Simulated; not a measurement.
# What HF and r²SCAN cost for CH6BFMgSi

CH6BFMgSi has 11 atoms, and is taken here as neutral and with spin multiplicity 1. A run at the r²SCAN-D4/def2-SVP level (108 basis functions) needed 2.4 s, on 2 threads of an Arm Neoverse V1. Every run below took under ten seconds.

Neighbour distances include: Mg–Si 2.95 Å, Si–F 1.84 Å, Mg–F 1.93 Å, B–Si 1.94 Å. Single points, run with an electronic-structure code. Each one ran with 2 threads of an Arm Neoverse V1.

| Method | Basis | Energy (hartree) | Wall time | Notes |
| --- | --- | --- | --- | --- |
| r²SCAN-D4 | def2-SVP (108 functions) | −655.58280 | 2.4 s | no search from other starts |
| HF | STO-3G (39 functions) | −646.06742 | 0.18 s |  |

No ratio is drawn from the two times, since the runs differ in settings.

The r²SCAN-D4/def2-SVP run was launched with `dft run input.yaml --threads 2 --pin off --max-ram 4350MiB --events-out events.jsonl --progress --plain --runs-dir runs`.

Times are wall-clock times, each measured once on a host shared with other jobs, which makes it rough. The program was a development build of December 2026, and later builds may differ in speed. Unless noted, its times include a search for a lower state from other starts. Results belong to these settings; their convergence is not shown here.
